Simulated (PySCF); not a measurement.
# How long does ωB97X take for C5H6N2?

C5H6N2 (SMILES N[C]1C=CN=C[CH+]1) has 13 atoms, and is taken here with a charge of +1 and with spin multiplicity 2. A run at the ωB97X-D3(BJ)/ma-def2-SVP level (156 basis functions) needed 18 s in PySCF, on 1 thread of an Arm Neoverse V2.

Neighbour distances: C–N 1.33 to 1.34 Å, C–C 1.38 to 1.43 Å, N–H 1.02 Å, C–H 1.09 Å. Single points, computed with PySCF 2.14.0 (with in-house routines). Settings: unrestricted; density fitting. Hardware for each run: 1 thread of an Arm Neoverse V2.
- BP86 (def2-SVPD, 188 functions): 27 s; energy −303.14551 hartree
- ωB97X-D3(BJ) (ma-def2-SVP, 156 functions; continuum solvent, water): 18 s; energy −303.35195 hartree

No ratio is drawn from the two times, since the runs differ in settings.

Each time is the wall time of a single run on a host shared with other jobs, which makes it rough. The results hold for the settings shown, and need not be converged.
